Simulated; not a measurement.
# Timings for Li4Al: PBE, CCSD(T) and more

Li4Al has 5 atoms, and is taken here as neutral and with spin multiplicity 2. A run at the CCSD(T)/def2-TZVPD level (111 basis functions) took 9.5 s, on 4 threads of an Arm Neoverse V2, building on an earlier run. Every run below took under ten seconds.

Neighbour distances: Li–Al 2.66 to 2.76 Å, Li–Li 2.92 to 3.19 Å. Single points, run with an electronic-structure code. Settings: unrestricted; no search from other starts; started from an earlier run. Hardware for each run: 4 threads of an Arm Neoverse V2.

| Method | Basis | Energy (hartree) | Correlation energy (hartree) | Dipole (D) | Wall time | Notes |
| --- | --- | --- | --- | --- | --- | --- |
| PBE-D4 | def2-TZVP (93 functions) | −272.27081 | – | 2.37 | 1.2 s | also forces |
| revPBE-D4 | def2-TZVP (93 functions) | −272.44808 | – | – | 0.95 s |  |
| r²SCAN-D4 | def2-TZVP (93 functions) | −272.44188 | – | – | 5.5 s |  |
| HF | def2-TZVP (93 functions) | −271.69206 | – | – | 0.55 s |  |
| r²SCANh-D4 | def2-TZVP (93 functions) | −272.43823 | – | – | 5.5 s |  |
| ωB97M-V | def2-TZVP (93 functions) | −272.42096 | – | – | 4.1 s |  |
| ωB97X-V | def2-TZVP (93 functions) | −272.40590 | – | – | 9.5 s |  |
| MP2 | def2-TZVP (93 functions) | −271.91076 | −0.21870 | – | 0.45 s | 5 frozen orbitals |
| RPA@PBE | def2-TZVP (93 functions) | −272.16636 | −0.50472 | – | 1.4 s | 5 frozen orbitals |
| CCSD(T) | def2-TZVPD (111 functions) | −271.97395 | −0.28023 | – | 9.5 s | 5 frozen orbitals |

No ratio to PBE-D4/def2-TZVP is drawn for the higher levels, since the runs differ in settings. ⟨S²⟩ of the unrestricted determinant reaches 1.85, against 0.75 for a pure spin state. The T1 diagnostic reaches 0.091, so coupled cluster is less dependable here than usual.

The CCSD(T)/def2-TZVPD run was launched with `dft run in.yaml --threads 4 --pin off --events-out ev --progress --plain --max-ram 3916MiB`.

Each time is the wall time of a single run on a host shared with other jobs, which makes it rough. The program was a development build of December 2026, and later builds may differ in speed. Results belong to these settings; their convergence is not shown here.
